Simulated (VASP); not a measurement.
# Tc3Pt at 2 levels of theory: results, times and hardware

The system is a crystal of composition Tc3Pt. A run at the r²SCAN level (4 atoms, 10×10×3 k mesh) took 3.0 min in VASP, with 1 MPI rank on an Intel Xeon Platinum 8488C (Sapphire Rapids). Every run below took under five minutes.

Cell: 4 atoms, space group P-6m2, edges of 2.744, 2.744 and 8.896 Å, angles of 90°, 90° and 120°, 14.50 Å³ per atom. Single points with forces and stress, run with VASP 6.6.1. Settings: a 10×10×3 k mesh; no spin polarisation.

| Method | Basis | Gap (eV) | Pressure (GPa) | Largest force (eV/Å) | Wall time | Hardware | Notes |
| --- | --- | --- | --- | --- | --- | --- | --- |
| LDA | PAW (Pt, Tc_pv), 500 eV | none | −11.7 | 0.047 | 80 s | 1 MPI rank, Intel Xeon |  |
| r²SCAN | PAW (Pt, Tc_pv), 520 eV | none | −1.7 | 0.001 | 3.0 min | 1 MPI rank, Intel Xeon Platinum 8488C (Sapphire Rapids) | also fields on a grid |

No ratio is drawn from the two times, since the runs differ in hardware and settings. The time of r²SCAN includes a first step with PBE, which took 54 s.

Each step of the r²SCAN run was launched with `mpirun -np 1 vasp_std > vasp.out`.

Times are wall-clock times, each measured once on a shared host, where other jobs can slow it. Results belong to these settings; their convergence is not shown here.
